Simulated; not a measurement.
# Timings for SiH3O2F: HF, r²SCAN and more

SiH3O2F has 7 atoms, and is taken here as neutral and with spin multiplicity 1. A geometry optimisation at the r²SCAN-D4/6-31G* level (70 basis functions) took 57 s, on 1 thread of an Arm Neoverse V2. Every run below took under a minute.

Neighbour distances at the start: Si–F 1.59 Å, Si–O 1.68 Å, Si–H 1.46 Å, O–H 1.01 Å. Geometry optimisations, computed with an electronic-structure code.

| Method | Basis | Energy (hartree) | Dipole (D) | Wall time | Hardware |
| --- | --- | --- | --- | --- | --- |
| r²SCAN-D4 | 6-31G* (70 functions) | −541.57234 | 1.75 | 57 s | 1 thread, Arm Neoverse V2 |
| HF | def2-SVP (75 functions) | −539.71596 | 1.61 | 16 s | 1 thread, Arm Neoverse V1 |
| PBE0-D4 | STO-3G (27 functions) | −534.37505 | 1.21 | 20 s | 1 thread, Arm Neoverse V2 |

No ratio to r²SCAN-D4/6-31G* is drawn for PBE0-D4/STO-3G, since the runs differ in settings.

The r²SCAN-D4/6-31G* run was launched with `dft run input.yaml --threads 1 --pin off --max-ram 2048MiB --backend cpu --events-out ev --progress --plain --runs-dir out`.

Each time is the wall time of a single run on a shared host, where other jobs can slow it. The times of the program are those of a development build of December 2026. Unless noted, its times include a search for a lower state from other starts. The results hold for the settings shown, and need not be converged.
